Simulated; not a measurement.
# Timings for GaBi: PBE, HSE06 and more

The system is a crystal of composition GaBi. A run at the HSE06 level (4 atoms, 6×6×2 k mesh) finished in 3.3 min, on 2 threads of an Arm Neoverse V1.

Cell: 4 atoms, space group P6_3mc, edges of 4.495, 4.495 and 7.339 Å, angles of 90°, 90° and 120°, 32.10 Å³ per atom. Single points with forces, stress and bands on a path, run with an electronic-structure code. Settings: no spin polarisation. Each run used 2 threads of an Arm Neoverse V1.
- PBE (plane waves to 420 eV with PAW; 6×6×4 mesh): 15 s; no gap, pressure 1.8 GPa, largest force 0.009 eV/Å
- r²SCAN (plane waves to 500 eV with PAW; 6×6×4 mesh): 12 s; no gap, pressure 0.0 GPa, largest force 0.000 eV/Å
- HSE06 (plane waves to 420 eV with PAW; 6×6×2 mesh): 3.3 min; no gap, pressure 0.0 GPa, largest force 0.070 eV/Å

No ratio to PBE is drawn for r²SCAN or HSE06, since the runs differ in settings.

The starting cell is the same as above. Relaxation of cell and atoms, run with an electronic-structure code. Further output: fields on a grid. Settings: plane waves to 420 eV with PAW; a 6×6×2 k mesh; no spin polarisation. HSE06 took 4.8 min on 2 threads of an Arm Neoverse V1. Result: relaxed volume 32.12 Å³/atom, gap 0.16 eV.

Starting cell: 4 atoms, space group P6_3mc, edges of 4.564, 4.564 and 7.436 Å, angles of 90°, 90° and 120°, 33.53 Å³ per atom. Relaxations of cell and atoms, computed with an electronic-structure code. Settings: a 6×6×4 k mesh; no spin polarisation. Each one ran with 2 threads of an Arm Neoverse V1.
- LDA (plane waves to 420 eV with PAW): 21 s; relaxed volume 30.70 Å³/atom, no gap
- r²SCAN (plane waves to 500 eV with PAW): 50 s; relaxed volume 32.10 Å³/atom, no gap

No ratio is drawn from the two times, since the runs differ in settings.

The HSE06 (single point) run was launched with `dft run input.yaml --threads 2 --pin off --max-ram 2211MiB --backend cpu --events-out ev --progress --plain --runs-dir out`.

Times are wall-clock times, each measured once on a host shared with other jobs, which makes it rough. The program was a development build of December 2026, and later builds may differ in speed. Gaps are read on the k mesh, which can miss the band edges. Results belong to these settings; their convergence is not shown here.
